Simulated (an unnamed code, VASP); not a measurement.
K3LiCl4: results and run times by method

The system is a crystal of composition K3LiCl4. A relaxation of cell and atoms at the r²SCAN+rVV10 level (8 atoms, 6×6×6 k mesh) needed 49 s in the unnamed code, on 4 threads of an Arm Neoverse V1.

Starting cell: 8 atoms, space group I4/mmm, edges of 7.353 Å, angles of 131.2°, 131.2° and 71.4°, 27.50 Å³ per atom. Relaxation of cell and atoms, run with the unnamed code. Settings: plane waves to 500 eV with PAW; a 6×6×6 k mesh; no spin polarisation. r²SCAN+rVV10 took 49 s on 4 threads of an Arm Neoverse V1. Result: relaxed volume 27.48 Å³/atom, gap 5.73 eV.

The cell is the same as at the start above. Single point with forces and stress, computed with VASP 6.6.1. Settings: plane waves to 750 eV with PAW (Cl, K_sv, Li_sv); a 6×6×6 k mesh; no spin polarisation; PBEsol with 1 MPI rank on an Intel Xeon Platinum 8488C (Sapphire Rapids). Result: gap 4.99 eV, pressure 0.1 GPa.

The r²SCAN+rVV10 run was launched with:
    dft run input.yaml --threads 4 --pin off --max-ram 4608MiB --backend cpu --events-out ev --progress --plain --runs-dir out

Each time is the wall time of a single run on a host shared with other jobs, which makes it rough. The times of the unnamed code are those of a development build of December 2026. Gaps are read on the k mesh, which can miss the band edges. Results belong to these settings; their convergence is not shown here.
